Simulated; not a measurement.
Hg6Se6: results and run times by method

Hg6Se6 has 12 atoms, and is taken here with a charge of −1 and with spin multiplicity 2. A geometry optimisation at the r²SCAN-D4/def2-SVP level (384 basis functions) finished in 4.2 min, on 4 threads of an Intel Xeon 6975P-C (Granite Rapids). Every run below took under five minutes.

Neighbour distances at the start: Hg–Hg 3.21 to 3.30 Å, Hg–Se 2.48 to 2.55 Å, Se–Se 2.34 to 2.35 Å. Geometry optimisation, computed with an electronic-structure code. Settings: def2-SVP (384 functions); unrestricted; no search from other starts; core potential. r²SCAN-D4 took 4.2 min on 4 threads of an Intel Xeon 6975P-C (Granite Rapids). Result: energy −15329.29304 hartree.

The geometry is the same as at the start above. Single point, run with an electronic-structure code. Settings: def2-SVP (384 functions); unrestricted; no search from other starts; core potential. PBE-D4 took 23 s on 4 threads of an Intel Xeon 6975P-C (Granite Rapids). Result: energy −15326.98515 hartree.

The highest filled level lies above zero in at least one run, where the extra charge is then held only by the finite basis.

The r²SCAN-D4 run was launched with:
    dft run in.yaml --threads 4 --pin off --events-out ev --progress --plain --max-ram 6963MiB

Times are wall-clock times, each measured once on a host shared with other jobs, which makes it rough. The program was a development build of December 2026, and later builds may differ in speed. The results hold for the settings shown, and need not be converged.
